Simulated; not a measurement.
# The cost of calculations on C4H5N3Si

C4H5N3Si (SMILES N#Cc1nccn1[SiH3]) has 13 atoms, and is taken here as neutral and with spin multiplicity 1. A run at the CCSD(T)/def2-SVP level (141 basis functions) took 20 s, on 2 threads of an Intel Xeon 6975P-C (Granite Rapids). Every run below took under a minute.

Neighbour distances include: Si–N 1.80 Å, C–N 1.17 to 1.39 Å, C–C 1.38 to 1.42 Å, Si–H 1.48 to 1.49 Å. Single points, run with an electronic-structure code. Each run used 2 threads of an Intel Xeon 6975P-C (Granite Rapids).

| Method | Basis | Energy (hartree) | Correlation energy (hartree) | Wall time | Notes |
| --- | --- | --- | --- | --- | --- |
| MP2 | def2-TZVPP (329 functions) | −608.11562 | −1.33203 | 12 s | 12 frozen orbitals |
| CCSD(T) | def2-SVP (141 functions) | −607.49662 | −1.17624 | 20 s | 12 frozen orbitals |

No cost ratio is given, since the runs differ in settings.

Another geometry was used too. Neighbour distances include: Si–N 1.76 Å, C–N 1.15 to 1.38 Å, C–C 1.37 to 1.40 Å, Si–H 1.46 Å. Single point, computed with an electronic-structure code. Settings: def2-SVP (141 functions); no search from other starts. r²SCAN-D4 took 2.5 s on 2 threads of an Intel Xeon 6975P-C (Granite Rapids). Result: energy −608.63386 hartree, HOMO–LUMO gap 4.45 eV.

The CCSD(T)/def2-SVP run was launched with `dft run input.yaml --threads 2 --pin off --max-ram 5220MiB --events-out events.jsonl --progress --plain --runs-dir runs`.

Times are wall-clock times, each measured once on a shared host, where other jobs can slow it. The times of the program are those of a development build of December 2026. Unless noted, its times include a search for a lower state from other starts. Results belong to these settings; their convergence is not shown here.
